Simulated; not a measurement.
# Timings for C7H6N2: r²SCAN, CCSD(T) and more

C7H6N2 (SMILES C#Cc1ncccc1N) has 15 atoms, and is taken here as neutral and with spin multiplicity 1. A run at the CCSD(T)/def2-SVP level (156 basis functions) finished in 4.1 min, on 2 threads of an AMD EPYC (Zen 3). Every run below took under five minutes.

Neighbour distances: C–N 1.34 to 1.37 Å, C–C 1.23 to 1.44 Å, N–H 1.02 Å, C–H 1.08 to 1.10 Å. Single points, run with an electronic-structure code. Hardware for each run: 2 threads of an AMD EPYC (Zen 3).
- MP2 (def2-TZVPP, 363 functions; 9 frozen orbitals): 69 s; energy −379.02254 hartree, correlation energy −1.49379 hartree
- CCSD(T) (def2-SVP, 156 functions; 9 frozen orbitals): 4.1 min; energy −378.43334 hartree, correlation energy −1.32370 hartree

No cost ratio is given, since the runs differ in settings.

Another geometry was used too. Neighbour distances: C–N 1.32 to 1.37 Å, C–C 1.20 to 1.42 Å, N–H 1.01 Å, C–H 1.05 to 1.08 Å. Single point, run with an electronic-structure code. Settings: def2-SVP (156 functions); no search from other starts. r²SCAN-D4 took 8.1 s on 2 threads of an AMD EPYC (Zen 3). Result: energy −379.29421 hartree, HOMO–LUMO gap 3.53 eV.

The CCSD(T)/def2-SVP run was launched with `dft run input.yaml --threads 2 --pin off --max-ram 5220MiB --events-out events.jsonl --progress --plain --runs-dir runs`.

Each time is the wall time of a single run on a host shared with other jobs, which makes it rough. The program was a development build of December 2026, and later builds may differ in speed. Unless noted, its times include a search for a lower state from other starts. Results belong to these settings; their convergence is not shown here.
